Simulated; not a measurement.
In at 2 levels of theory: results, times and hardware

The system is a periodic cell of composition In. A run at the r²SCAN level (1 atom, 20×20×20 k mesh) finished in 2.6 min, on 1 thread of an Arm Neoverse V2. Every run below took under five minutes.

Cell: 1 atom, edges of 3.413, 3.413 and 3.338 Å, angles of 119.1°, 119.1° and 58.5°, 27.51 Å³ per atom. Single points with forces, stress, bands on a path, DOS, Bader charges and populations, run with an electronic-structure code. Settings: a 20×20×20 k mesh; no spin polarisation. Each one ran with 1 thread of an Arm Neoverse V2.

Method  Basis        Gap (eV)  Pressure (GPa)  Wall time  Notes
PBE     PAW, 420 eV  none      0.0             71 s
r²SCAN  PAW, 500 eV  none      −1.7            2.6 min    also fields on a grid

No ratio is drawn from the two times, since the runs differ in settings.

The r²SCAN run was launched with:
    dft run input.yaml --threads 1 --pin off --max-ram 2560MiB --backend cpu --events-out ev --progress --plain --runs-dir out

Each time is the wall time of a single run on a host shared with other jobs, which makes it rough. The program was a development build of December 2026, and later builds may differ in speed. The results hold for the settings shown, and need not be converged.
